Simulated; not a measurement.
The cost of calculations on Si63C63Cl

The system is a supercell of composition Si63C63Cl with a charge of −1 per cell. A run at the HSE06 level (127 atoms, 1×1×1 shifted k mesh) took 23 s, on one NVIDIA H100 GPU and 4 threads of an AMD EPYC 7R13 (Zen 3), building on an earlier run.

Cell: 127 atoms, edges of 12.388 Å, angles of 60°, 10.58 Å³ per atom. Single points with forces, run with an electronic-structure code. Settings: no spin polarisation. Hardware for each run: one NVIDIA H100 GPU and 4 threads of an AMD EPYC 7R13 (Zen 3).

Method  Basis                         k mesh         Gap (eV)  Largest force (eV/Å)  Wall time  Notes
PBE     PAW (an earlier set), 420 eV  2×2×2 shifted  0.05      0.390                 9.7 s      started from an earlier run; also populations and analysis of states
r²SCAN  PAW (an earlier set), 500 eV  2×2×2 shifted  0.09      0.574                 3.9 s
HSE06   PAW (an earlier set), 420 eV  1×1×1 shifted  0.48      0.700                 23 s       started from an earlier run; also populations and analysis of states

No ratio to PBE is drawn for r²SCAN or HSE06, since the runs differ in settings.

Each time is the wall time of a single run on a host shared with other jobs, which makes it rough. Other jobs may have used the GPU too. The times of the program are those of a development build of December 2026. Gaps lie between the cell's highest filled and lowest empty level on the k mesh. The results hold for the settings shown, and need not be converged.
